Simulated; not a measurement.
# C2H4BrCu at 3 levels of theory: results, times and hardware

C2H4BrCu has 8 atoms, and is taken here as neutral and with spin multiplicity 3, which need not be its ground state. A run at the PBE0-D4/def2-TZVP level (179 basis functions) needed 29 s, on 4 threads of an Arm Neoverse V1. Every run below took under a minute.

Neighbour distances: Cu–Br 2.22 Å, Cu–C 2.06 Å, C–C 1.37 Å, C–H 1.10 Å. Single points, run with an electronic-structure code. Settings: def2-TZVP (179 functions); unrestricted; no search from other starts. Each run used 4 threads of an Arm Neoverse V1.
- PBE-D4 (started from an earlier run): 14 s; energy −4292.51972 hartree
- r²SCAN-D4 (started from an earlier run): 33 s; energy −4293.18247 hartree
- PBE0-D4: 29 s; energy −4292.61277 hartree

No ratio to PBE-D4 is drawn for r²SCAN-D4 or PBE0-D4, because of different settings or a start from an earlier run.

The PBE0-D4 run was launched with `dft run in.yaml --threads 4 --pin off --events-out ev --progress --plain --max-ram 3916MiB`.

Each time is the wall time of a single run on a host shared with other jobs, which makes it rough. The program was a development build of December 2026, and later builds may differ in speed. The results hold for the settings shown, and need not be converged.
